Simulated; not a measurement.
# Timings for C2H5As: LDA, CCSD(T) and more

C2H5As (SMILES C1C[AsH]1) has 8 atoms, and is taken here as neutral and with spin multiplicity 1. A run at the CCSD(T)/def2-TZVPP level (180 basis functions) took 53 s, on 2 threads of an Arm Neoverse V1. Every run below took under a minute.

Neighbour distances: C–As 1.99 Å, C–C 1.47 Å, As–H 1.53 Å, C–H 1.08 Å. Single points, computed with an electronic-structure code. Each one ran with 2 threads of an Arm Neoverse V1.

| Method | Basis | Energy (hartree) | Correlation energy (hartree) | HOMO–LUMO gap (eV) | Dipole (D) | Wall time | Notes |
| --- | --- | --- | --- | --- | --- | --- | --- |
| LDA | def2-TZVPP (180 functions) | −2311.05363 | – | 5.39 | – | 1.2 s |  |
| revPBE-D4 | def2-TZVPP (180 functions) | −2314.91466 | – | 5.41 | – | 2.0 s |  |
| B97M-V | def2-TZVPP (180 functions) | −2314.68505 | – | 5.79 | – | 9.5 s |  |
| r²SCAN-D4 | def2-TZVPP (180 functions) | −2315.03825 | – | 5.84 | 1.15 | 5.0 s | also forces |
| HSE06-D4 | def2-TZVPP (180 functions) | −2314.72662 | – | 6.53 | – | 3.1 s |  |
| LC-ωPBE | def2-TZVPP (180 functions) | −2314.74093 | – | 12.00 | – | 2.5 s |  |
| PBE0-D4 | def2-TZVPP (180 functions) | −2314.73024 | – | 7.30 | – | 2.8 s |  |
| PBE-QIDH | def2-TZVPP (180 functions) | −2314.39167 | – | – | – | 4.8 s | 11 frozen orbitals |
| MP2 | def2-QZVPP (353 functions) | −2313.80933 | −0.92234 | – | – | 19 s | 11 frozen orbitals |
| RPA@PBE | def2-TZVPP (180 functions) | −2313.79256 | −0.99315 | – | – | 4.6 s | 11 frozen orbitals |
| CCSD(T) | def2-TZVPP (180 functions) | −2313.50647 | −0.66825 | – | – | 53 s | 11 frozen orbitals |

On like hardware and at like settings, PBE-QIDH/def2-TZVPP took about 4.0 times as long as LDA/def2-TZVPP, RPA@PBE/def2-TZVPP about 3.8 times and CCSD(T)/def2-TZVPP about 44 times. No ratio to LDA/def2-TZVPP is drawn for r²SCAN-D4/def2-TZVPP or MP2/def2-QZVPP, since the runs differ in settings.

The CCSD(T)/def2-TZVPP run was launched with `dft run in.yaml --threads 2 --pin off --events-out ev --progress --plain --max-ram 4352MiB`.

Times are wall-clock times, each measured once on a host shared with other jobs, which makes it rough. The times of the program are those of a development build of December 2026. Unless noted, its times include a search for a lower state from other starts. Results belong to these settings; their convergence is not shown here.
